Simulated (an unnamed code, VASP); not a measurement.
# Timings for WO2: PBE, HSE06 and more

The system is a crystal of composition WO2. A run at the HSE06 level (6 atoms, 3×3×4 k mesh) needed 32 min in VASP, with 1 MPI rank on an Intel Xeon Platinum 8488C (Sapphire Rapids).

Starting cell: 6 atoms, space group P4_2/mnm, edges of 4.860, 4.860 and 2.770 Å, angles of 90°, 10.90 Å³ per atom. Relaxations of cell and atoms, run with the unnamed code. Settings: an 8×8×12 k mesh; no spin polarisation. Each one ran with 1 thread of an Intel Xeon Platinum 8259CL (Cascade Lake).
- PBE (plane waves to 420 eV with PAW): relaxed volume 11.25 Å³/atom, no gap
- PBEsol (plane waves to 420 eV with PAW): relaxed volume 10.94 Å³/atom, no gap
- r²SCAN (plane waves to 500 eV with PAW): relaxed volume 11.00 Å³/atom, no gap

No ratio to PBE is drawn for r²SCAN, since the runs differ in settings.

The cell is the same as at the start above. Single points with forces, stress and populations, computed with VASP 6.6.1. Settings: spin-polarised. Hardware for each run: 1 MPI rank on an Intel Xeon Platinum 8488C (Sapphire Rapids).
- PBE+U (plane waves to 600 eV with PAW (O, W_sv); 4×4×7 mesh; U = 1 eV on W): 82 s; no gap, pressure 24.5 GPa, largest force 3.750 eV/Å, net moment 0.00 μB
- HSE06 (plane waves to 450 eV with PAW (O, W_sv); 3×3×4 mesh; PRECFOCK = Fast): 32 min; no gap, largest force 3.174 eV/Å, net moment 0.72 μB

No cost ratio is given, since the runs differ in settings. The forces show that the atoms are well away from equilibrium. The time of HSE06 includes a first step with PBE, which took 22 s.

Each step of the HSE06 run was launched with `mpirun -np 1 vasp_std > vasp.out`.

Times are wall-clock times, each measured once on a shared host, where other jobs can slow it. The 3×3×4 mesh is coarse, and a denser one would cost more. Results belong to these settings; their convergence is not shown here.
